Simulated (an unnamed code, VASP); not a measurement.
# ZrInO at 2 levels of theory: results, times and hardware

The system is a crystal of composition ZrInO. A run at the r²SCAN level (6 atoms, 10×10×5 k mesh) took 29 min in VASP, with 1 MPI rank on an AMD EPYC (Zen 3).

Starting cell: 6 atoms, space group P4/nmm, edges of 3.907, 3.907 and 5.525 Å, angles of 90°, 14.06 Å³ per atom. Relaxation of cell and atoms, computed with the unnamed code. Settings: plane waves to 420 eV with PAW; a 4×4×4 k mesh; no spin polarisation; PBE. Result: relaxed volume 19.66 Å³/atom, no gap.

Another cell: 6 atoms, space group P4/nmm, edges of 3.494, 3.494 and 7.727 Å, angles of 90°, 15.72 Å³ per atom. Single point with forces, stress and fields on a grid, run with VASP 6.6.1. Settings: plane waves to 660 eV with PAW (In_d, O, Zr_sv); a 10×10×5 k mesh; no spin polarisation. r²SCAN took 29 min with 1 MPI rank on an AMD EPYC (Zen 3). Result: no gap, pressure 21.6 GPa, largest force 9.075 eV/Å.

The forces show that the atoms are well away from equilibrium. The time of r²SCAN includes a first step with PBE, which took 7.7 min.

Each step of the r²SCAN run was launched with `mpirun -np 1 vasp_std > vasp.out`.

Each time is the wall time of a single run on a shared host, where other jobs can slow it. The unnamed code was a development build of December 2026. The results hold for the settings shown, and need not be converged.
